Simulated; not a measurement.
# What PBE and CCSD(T) cost for PSe2

PSe2 has 3 atoms, and is taken here as neutral and with spin multiplicity 2. A run at the CCSD(T)/def2-TZVPP level (138 basis functions) took 22 s, on 4 threads of an Arm Neoverse V2, building on an earlier run. Every run below took under a minute.

Neighbour distances: Se–Se 2.41 Å, P–Se 2.25 Å. Single points, computed with an electronic-structure code. Settings: unrestricted; no search from other starts. Hardware for each run: 4 threads of an Arm Neoverse V2.

| Method | Basis | Energy (hartree) | Correlation energy (hartree) | Dipole (D) | Wall time | Notes |
| --- | --- | --- | --- | --- | --- | --- |
| PBE-D4 | def2-TZVP (133 functions) | −5143.62138 | – | – | 1.6 s | started from an earlier run |
| revPBE-D4 | def2-TZVP (133 functions) | −5144.03985 | – | – | 1.6 s | started from an earlier run |
| r²SCAN-D4 | def2-TZVP (133 functions) | −5144.43717 | – | – | 4.5 s | started from an earlier run |
| HF | def2-TZVP (133 functions) | −5140.44917 | – | – | 2.1 s | started from an earlier run |
| B3LYP-D4 | 6-31G (67 functions) | −5143.75378 | – | – | 1.1 s |  |
| PBE0-D4 | def2-TZVP (133 functions) | −5143.79283 | – | – | 3.4 s | started from an earlier run |
| ωB97M-V | def2-TZVP (133 functions) | −5144.19239 | – | 0.52 | 13 s | started from an earlier run; also forces |
| B2PLYP | def2-TZVP (133 functions) | −5143.60186 | – | – | 4.2 s | 23 frozen orbitals; started from an earlier run |
| MP2 | def2-TZVP (133 functions) | −5141.10120 | −0.65204 | – | 2.5 s | 23 frozen orbitals; started from an earlier run |
| RPA@PBE | def2-TZVP (133 functions) | −5141.39486 | −0.99937 | – | 2.6 s | 23 frozen orbitals; started from an earlier run |
| CCSD(T) | def2-TZVPP (138 functions) | −5141.14941 | −0.70011 | – | 22 s | 23 frozen orbitals; started from an earlier run |

No ratio to PBE-D4/def2-TZVP is drawn for the higher levels, because of different settings or a start from an earlier run.

The CCSD(T)/def2-TZVPP run was launched with `dft run in.yaml --threads 4 --pin off --events-out ev --progress --plain --max-ram 3916MiB`.

Each time is the wall time of a single run on a shared host, where other jobs can slow it. The program was a development build of December 2026, and later builds may differ in speed. The results hold for the settings shown, and need not be converged.
